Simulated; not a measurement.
# SiN2H3BrF2: results and run times by method

SiN2H3BrF2 (SMILES F.F.N#[N+][SiH-]Br) has 9 atoms, and is taken here as neutral and with spin multiplicity 1. A run at the r²SCAN-D4/def2-SVP level (121 basis functions) needed 2.1 s, on 2 threads of an Intel Xeon Platinum 8375C (Ice Lake). Every run below took under ten seconds.

Neighbour distances include: Si–Br 2.25 Å, Si–N 1.73 Å, N–N 1.13 Å, Si–H 1.45 Å. No bond of normal length joins SiN2HBr, HF and HF, which come within 1.75 Å. Single points, computed with an electronic-structure code. Each run used 2 threads of an Intel Xeon Platinum 8375C (Ice Lake).

| Method | Basis | Energy (hartree) | HOMO–LUMO gap (eV) | Wall time | Notes |
| --- | --- | --- | --- | --- | --- |
| r²SCAN-D4 | def2-SVP (121 functions) | −3173.80773 | 2.03 | 2.1 s | no search from other starts |
| HF | STO-3G (50 functions) | −3135.46525 | – | 0.55 s |  |

No cost ratio is given, since the runs differ in settings.

The r²SCAN-D4/def2-SVP run was launched with `dft run input.yaml --threads 2 --pin off --max-ram 4350MiB --events-out events.jsonl --progress --plain --runs-dir runs`.

Each time is the wall time of a single run on a host shared with other jobs, which makes it rough. The times of the program are those of a development build of December 2026. Unless noted, its times include a search for a lower state from other starts. Results belong to these settings; their convergence is not shown here.
